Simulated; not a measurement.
# C5H8 at 3 levels of theory: results, times and hardware

C5H8 has 13 atoms, and is taken here with a charge of +1 and with spin multiplicity 2. A run at the ωB97X/cc-pVTZ-DK level (262 basis functions) finished in 41 s, on 4 threads of an Intel Xeon Platinum 8375C (Ice Lake). Every run below took under a minute.

Neighbour distances: C–C 1.32 to 1.55 Å, C–H 1.08 to 1.09 Å. Single points with forces, run with an electronic-structure code. Settings: unrestricted. Each one ran with 4 threads of an Intel Xeon Platinum 8375C (Ice Lake).

| Method | Basis | Energy (hartree) | Wall time | Notes |
| --- | --- | --- | --- | --- |
| ωB97X | cc-pVTZ-DK (262 functions) | −195.04588 | 41 s | density fitting |
| B2PLYP | 6-31G* (86 functions) | −194.71376 | 2.6 s | 5 frozen orbitals |

No ratio is drawn from the two times, since the runs differ in settings.

Another geometry was used too. Neighbour distances: C–C 1.36 to 1.52 Å, C–H 1.08 to 1.10 Å. Single point, run with an electronic-structure code. Settings: def2-SVP (110 functions); unrestricted; no search from other starts. r²SCAN-D4 took 3.9 s on 2 threads of an Arm Neoverse V1. Result: energy −194.69963 hartree.

The ωB97X/cc-pVTZ-DK run was launched with `dft run in.yaml --threads 4 --pin off --events-out ev --progress --plain --max-ram 10444MiB`.

Times are wall-clock times, each measured once on a shared host, where other jobs can slow it. The times of the program are those of a development build of December 2026. Unless noted, its times include a search for a lower state from other starts. The results hold for the settings shown, and need not be converged.
